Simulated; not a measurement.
# Timings for CH6Ge2Si: HF and r²SCAN

CH6Ge2Si (SMILES C[SiH2][Ge]#[GeH]) has 10 atoms, and is taken here as neutral and with spin multiplicity 1. A run at the r²SCAN-D4/def2-SVP level (126 basis functions) took 3.3 s, on 2 threads of an Arm Neoverse V1. Every run below took under ten seconds.

Neighbour distances include: Ge–Ge 2.39 Å, Ge–Si 2.43 Å, Si–C 1.91 Å, Ge–H 1.70 Å. Single points, computed with an electronic-structure code. Hardware for each run: 2 threads of an Arm Neoverse V1.
- r²SCAN-D4 (def2-SVP, 126 functions; no search from other starts): 3.3 s; energy −4484.47601 hartree
- HF (STO-3G, 56 functions): 0.40 s; energy −4429.91521 hartree

No cost ratio is given, since the runs differ in settings.

The r²SCAN-D4/def2-SVP run was launched with `dft run input.yaml --threads 2 --pin off --max-ram 4350MiB --events-out events.jsonl --progress --plain --runs-dir runs`.

Times are wall-clock times, each measured once on a shared host, where other jobs can slow it. The program was a development build of December 2026, and later builds may differ in speed. Unless noted, its times include a search for a lower state from other starts. Results belong to these settings; their convergence is not shown here.
